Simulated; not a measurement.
# The cost of calculations on Si3H2O

Si3H2O (SMILES O=[Si]=[Si]=[SiH2]) has 6 atoms, and is taken here as neutral and with spin multiplicity 1. A run at the r²SCAN-D4/def2-SVP level (78 basis functions) needed 1.1 s, on 1 thread of an Intel Xeon 6975P-C (Granite Rapids). Every run below took under ten seconds.

Neighbour distances: Si–Si 2.21 Å, Si–O 1.51 Å, Si–H 1.48 Å. Single points, run with an electronic-structure code. Each run used 1 thread of an Intel Xeon 6975P-C (Granite Rapids).

| Method | Basis | Energy (hartree) | HOMO–LUMO gap (eV) | Wall time | Notes |
| --- | --- | --- | --- | --- | --- |
| r²SCAN-D4 | def2-SVP (78 functions) | −944.37949 | 2.29 | 1.1 s | no search from other starts |
| HF | STO-3G (34 functions) | −931.58998 | – | 0.20 s |  |

No ratio is drawn from the two times, since the runs differ in settings.

The r²SCAN-D4/def2-SVP run was launched with `dft run input.yaml --threads 1 --pin off --max-ram 2610MiB --events-out events.jsonl --progress --plain --runs-dir runs`.

Times are wall-clock times, each measured once on a shared host, where other jobs can slow it. The program was a development build of December 2026, and later builds may differ in speed. Unless noted, its times include a search for a lower state from other starts. The results hold for the settings shown, and need not be converged.
